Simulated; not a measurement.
# How long does MP2 take for Si2OClF?

Si2OClF has 5 atoms, and is taken here as neutral and with spin multiplicity 1. A run at the MP2/def2-TZVPP level (188 basis functions) finished in 17 s, on 1 thread of an AMD EPYC (Zen 3). Every run below took under a minute.

Neighbour distances: Si–Cl 2.12 Å, Si–F 1.64 Å, Si–O 1.67 Å. Single points, computed with an electronic-structure code. Hardware for each run: 1 thread of an AMD EPYC (Zen 3).

| Method | Basis | Energy (hartree) | Correlation energy (hartree) | HOMO–LUMO gap (eV) | Dipole (D) | Wall time | Notes |
| --- | --- | --- | --- | --- | --- | --- | --- |
| PBE0 | def2-TZVPD (212 functions) | −1213.94383 | – | 5.13 | 1.55 | 29 s | also forces |
| MP2 | def2-TZVPP (188 functions) | −1212.79453 | −0.85894 | – | – | 17 s | 17 frozen orbitals |
| CCSD(T) | def2-SVP (82 functions) | −1212.03564 | −0.69813 | – | – | 9.9 s | 17 frozen orbitals |

No ratio to PBE0/def2-TZVPD is drawn for MP2/def2-TZVPP or CCSD(T)/def2-SVP, since the runs differ in settings.

Another geometry was used too. Neighbour distances: Si–Cl 2.07 Å, Si–F 1.64 Å, Si–O 1.62 Å. Single point, computed with an electronic-structure code. Settings: def2-SVP (82 functions); no search from other starts. r²SCAN-D4 took 4.2 s on 1 thread of an AMD EPYC (Zen 3). Result: energy −1213.75557 hartree, HOMO–LUMO gap 3.50 eV.

The MP2/def2-TZVPP run was launched with `dft run input.yaml --threads 1 --pin off --max-ram 2610MiB --events-out events.jsonl --progress --plain --runs-dir runs`.

Each time is the wall time of a single run on a host shared with other jobs, which makes it rough. The program was a development build of December 2026, and later builds may differ in speed. Unless noted, its times include a search for a lower state from other starts. The results hold for the settings shown, and need not be converged.
